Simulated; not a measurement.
# LiI: results and run times by method

LiI has 2 atoms, and is taken here with a charge of +1 and with spin multiplicity 2. A run at the CCSD(T)/def2-QZVPP level (117 basis functions) needed 8.5 s, on one NVIDIA H100 GPU and 2 threads of an AMD EPYC 7R13 (Zen 3). Every run below took under ten seconds.

Neighbour distances: Li–I 2.39 Å. Single points, computed with an electronic-structure code. Settings: unrestricted; core potential.

| Method | Basis | Energy (hartree) | Correlation energy (hartree) | Wall time | Hardware | Notes |
| --- | --- | --- | --- | --- | --- | --- |
| PBE-D4 | def2-TZVPP (69 functions) | −304.94344 | – | 2.0 s | 2 threads, AMD EPYC 7R13 (Zen 3) |  |
| r²SCAN-D4 | def2-TZVPP (69 functions) | −305.09334 | – | 4.4 s | 2 threads, AMD EPYC 7R13 (Zen 3) |  |
| B3LYP-D4 | def2-TZVPP (69 functions) | −305.08523 | – | 1.4 s | 2 threads, AMD EPYC 7R13 (Zen 3) |  |
| PBE0-D4 | def2-TZVPP (69 functions) | −304.97623 | – | 0.96 s | 2 threads, AMD EPYC 7R13 (Zen 3) |  |
| ωB97M-V | def2-TZVPP (69 functions) | −304.95985 | – | 6.5 s | 2 threads, AMD EPYC 7R13 (Zen 3) |  |
| B2PLYP | def2-TZVPP (69 functions) | −304.81136 | – | 1.6 s | 2 threads, AMD EPYC 7R13 (Zen 3) | 4 frozen orbitals |
| CCSD(T) | def2-TZVPP (69 functions) | −304.39915 | −0.48896 | 3.8 s | 2 threads, AMD EPYC 7R13 (Zen 3) | 4 frozen orbitals |
| CCSD(T) | def2-QZVPP (117 functions) | −304.55585 | −0.64336 | 8.5 s | 1 × NVIDIA H100 + 2 threads, AMD EPYC 7R13 (Zen 3) | 4 frozen orbitals |

No ratio to PBE-D4/def2-TZVPP is drawn for the higher levels, because of different hardware or settings or searches for a lower state.

The CCSD(T)/def2-QZVPP run was launched with `dft run in.yaml --threads 2 --pin off --events-out ev --progress --plain --max-ram 32768MiB --backend cuda --devices 0, --max-vram 18GiB`.

Times are wall-clock times, each measured once on a host shared with other jobs, which makes it rough. Other jobs may have used the GPU too. The program was a development build of December 2026, and later builds may differ in speed. Unless noted, its times include a search for a lower state from other starts. The results hold for the settings shown, and need not be converged.
